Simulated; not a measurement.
# Ba8Sn8HO23 at 2 levels of theory: results, times and hardware

The system is a supercell of composition Ba8Sn8HO23. A run at the r²SCANh level (40 atoms, 1×1×1 shifted k mesh) finished in 2.9 min, on 8 threads of an Arm Neoverse V2. Every run below took under five minutes.

Cell: 40 atoms, edges of 8.352 Å, angles of 90°, 14.57 Å³ per atom. Single points with forces, run with an electronic-structure code. Settings: a 1×1×1 shifted k mesh; spin-polarised; total moment held. Each one ran with 8 threads of an Arm Neoverse V2.
- PBE (plane waves to 420 eV with PAW (an earlier set); started from an earlier run; also populations, field gradients and analysis of states): 4.4 s; gap 0.10 eV, largest force 0.016 eV/Å, net moment 1.00 μB
- r²SCANh (plane waves to 500 eV with PAW (an earlier set)): 2.9 min; gap 0.62 eV, largest force 0.209 eV/Å, net moment 1.00 μB

No cost ratio is given, since the runs differ in settings. At one k point in this cell, the results of r²SCANh may be off.

The r²SCANh run was launched with `dft run input.yaml --threads 8 --pin off --max-ram 18841MiB --backend cpu --events-out ev --progress --plain --runs-dir out`.

Each time is the wall time of a single run on a shared host, where other jobs can slow it. The times of the program are those of a development build of December 2026. With spin, its times can include a search for a lower state. Gaps lie between the cell's highest filled and lowest empty level on the k mesh. The 1×1×1 mesh is coarse, and a denser one would cost more. Results belong to these settings; their convergence is not shown here.
